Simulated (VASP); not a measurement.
# The cost of calculations on Sr8Ti8CuO24

The system is a supercell of composition Sr8Ti8CuO24. A run at the PBE0 level (41 atoms, 1×1×1 k mesh) took 15 min in VASP, on one NVIDIA H100 GPU and 4 MPI ranks on an AMD EPYC 7R13 (Zen 3).

Cell: 41 atoms, edges of 7.873 Å, angles of 90°, 11.90 Å³ per atom. Single points with forces, stress and populations, computed with VASP 6.6.1. Settings: plane waves to 520 eV with PAW (Cu, O, Sr_sv, Ti_sv); a 1×1×1 k mesh; spin-polarised; total moment held.
- PBE: 7.9 min with 1 MPI rank on an Intel Xeon; pressure 9.9 GPa, largest force 0.122 eV/Å, net moment 1.00 μB
- PBE0 (PRECFOCK = Fast): 15 min on one NVIDIA H100 GPU and 4 MPI ranks on an AMD EPYC 7R13 (Zen 3); pressure 3.8 GPa, largest force 0.348 eV/Å, net moment 1.00 μB

No cost ratio is given, since the runs differ in hardware and settings. The time of PBE0 includes a first step with PBE, which took 4.2 min.

Each step of the PBE0 run was launched with `mpirun -np 4 vasp_gam > vasp.out`.

Each time is the wall time of a single run on a shared host, where other jobs can slow it. Other jobs may have used the GPU too. The 1×1×1 mesh is coarse, and a denser one would cost more. Results belong to these settings; their convergence is not shown here.
